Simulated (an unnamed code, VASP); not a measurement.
Timings for B4SbAs3: PBE, HSE06 and more

The system is a crystal of composition B4SbAs3. A run at the HSE06 level (8 atoms, 4×4×4 k mesh) took 65 s in the unnamed code, on 4 threads of an AMD EPYC 9R45 (Zen 5).

Cell: 8 atoms, space group I-42m, edges of 5.999 Å, angles of 131.8°, 131.8° and 70.6°, 14.72 Å³ per atom. Single points with forces, stress and bands on a path, computed with the unnamed code. Settings: no spin polarisation. Each one ran with 4 threads of an AMD EPYC 9R45 (Zen 5).

Method  Basis        k mesh  Gap (eV)  Pressure (GPa)  Largest force (eV/Å)  Wall time  Notes
PBE     PAW, 420 eV  8×8×8   1.05      1.9             0.024                 4.4 s
r²SCAN  PAW, 500 eV  8×8×8   1.21      0.0             0.000                 6.2 s
HSE06   PAW, 420 eV  4×4×4   1.65      −1.3            0.021                 65 s       also fields on a grid
PBE0    PAW, 420 eV  4×4×4   2.31      −1.4            0.025                 66 s       also fields on a grid

No ratio to PBE is drawn for r²SCAN, HSE06 or PBE0, since the runs differ in settings.

Starting cell: 8 atoms, space group I-42m, edges of 6.029 Å, angles of 131.8°, 131.8° and 70.6°, 14.94 Å³ per atom. Relaxation of cell and atoms, computed with VASP 6.6.1. Settings: plane waves to 550 eV with PAW (As, B, Sb); a 6×6×6 k mesh; no spin polarisation; r²SCAN. Result: relaxed volume 14.75 Å³/atom, gap 1.20 eV.

The HSE06 run was launched with:
    dft run input.yaml --threads 4 --pin off --max-ram 6451MiB --backend cpu --events-out ev --progress --plain --runs-dir out

Times are wall-clock times, each measured once on a host shared with other jobs, which makes it rough. The times of the unnamed code are those of a development build of December 2026. Gaps are read on the k mesh, which can miss the band edges. Results belong to these settings; their convergence is not shown here.
